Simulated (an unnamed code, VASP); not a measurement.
# What PBE and G₀W₀@PBE cost for La2O3

The system is a crystal of composition La2O3. A run at the G₀W₀@PBE level (5 atoms, 4×4×2 k mesh) needed 4.5 min in VASP, with 4 MPI ranks on an Intel Xeon Platinum 8488C (Sapphire Rapids).

Cell: 5 atoms, space group P-3m1, edges of 3.931, 3.931 and 6.112 Å, angles of 90°, 90° and 120°, 16.36 Å³ per atom. Single points, run with VASP 6.6.1. Settings: no spin polarisation.

| Method | Basis | k mesh | Gap (eV) | Pressure (GPa) | Largest force (eV/Å) | Wall time | Hardware | Notes |
| --- | --- | --- | --- | --- | --- | --- | --- | --- |
| LDA | PAW (La, O), 520 eV | 8×8×6 | 3.74 | −6.3 | 0.159 | 2.4 min | 2 MPI ranks, AMD EPYC 9R45 (Zen 5) | also forces, stress and bands on a path |
| PBE | PAW (La, O), 520 eV | 8×8×6 | 3.86 | 1.6 | 0.011 | 2.5 min | 2 MPI ranks, AMD EPYC 9R45 (Zen 5) | also forces, stress and bands on a path |
| r²SCAN | PAW (La, O), 520 eV | 8×8×6 | 4.28 | 0.2 | 0.020 | 9.9 min | 2 MPI ranks, AMD EPYC 9R45 (Zen 5) | also forces, stress and bands on a path |
| G₀W₀@HSE06 | PAW (La_GW, O_GW), 450 eV | 4×4×2 | 5.92 | – | – | 1.8 h | 1 MPI rank, Intel Xeon Platinum 8488C (Sapphire Rapids) | 128 bands; screening to 70 eV; PRECFOCK = Fast |
| G₀W₀@PBE | PAW (La_GW, O_GW), 500 eV | 4×4×2 | 5.78 | – | – | 4.5 min | 4 MPI ranks, Intel Xeon Platinum 8488C (Sapphire Rapids) | 361 bands; screening to 150 eV; PRECFOCK = Fast |
| evGW₀@PBE | PAW (La_GW, O_GW), 500 eV | 4×4×2 | 6.23 | – | – | 14 min | 4 MPI ranks, Intel Xeon Platinum 8488C (Sapphire Rapids) | 361 bands; screening to 150 eV; 4 iterations; PRECFOCK = Fast |

On like hardware and at like settings, r²SCAN took about 4.0 times as long as PBE. No ratio to PBE is drawn for G₀W₀@HSE06, G₀W₀@PBE or evGW₀@PBE, since the runs differ in hardware and settings. From PBE to r²SCAN the gap goes from 3.86 to 4.28 eV. The 5.92 eV of G₀W₀@HSE06 is a quasiparticle gap; its starting point has 5.40 eV. Of the 14 min for evGW₀@PBE, the GW step itself took 12 min.

Another cell: 5 atoms, space group P-3m1, edges of 3.935, 3.935 and 6.126 Å, angles of 90°, 90° and 120°, 16.43 Å³ per atom. Single points with forces, stress and bands on a path, run with the unnamed code. Settings: no spin polarisation.

| Method | Basis | k mesh | Gap (eV) | Pressure (GPa) | Largest force (eV/Å) | Notes |
| --- | --- | --- | --- | --- | --- | --- |
| PBE | PAW, 420 eV | 12×12×4 | 3.84 | 1.3 | 0.024 | also fields on a grid |
| r²SCAN | PAW, 500 eV | 12×12×4 | 4.23 | 0.0 | 0.003 |  |
| PBE0 | PAW, 420 eV | 6×6×2 | 6.03 | −1.1 | 0.176 | also fields on a grid |

No ratio to PBE is drawn for r²SCAN, PBE0 (CPU) or PBE0 (GPU), since the runs differ in hardware or settings.

Starting cell: 5 atoms, space group P-3m1, edges of 3.931, 3.931 and 6.112 Å, angles of 90°, 90° and 120°, 16.36 Å³ per atom. Relaxations of cell and atoms, run with VASP 6.6.1. Settings: plane waves to 600 eV with PAW (La, O); an 8×8×5 k mesh; no spin polarisation. Each run used 1 MPI rank on an Intel Xeon 6975P-C (Granite Rapids).

| Method | Relaxed volume (Å³/atom) | Gap (eV) | Wall time |
| --- | --- | --- | --- |
| PBE | 16.59 | 3.89 | 4.7 min |
| r²SCAN | 16.36 | 4.32 | 6.8 min |

No ratio is drawn from the two times, because of possibly different numbers of steps. The cell relaxes to 16.36 Å³ per atom with r²SCAN, against 16.59 with PBE. The time of r²SCAN includes a first step with PBE, which took 51 s. A busy host probably lengthened the runs of PBE and r²SCAN.

Each step of the G₀W₀@PBE run was launched with `mpirun -np 4 vasp_std > vasp.out`.

Each time is the wall time of a single run on a shared host, where other jobs can slow it. The unnamed code was a development build of December 2026. Gaps are read on the k mesh, which can miss the band edges. The results hold for the settings shown, and need not be converged.
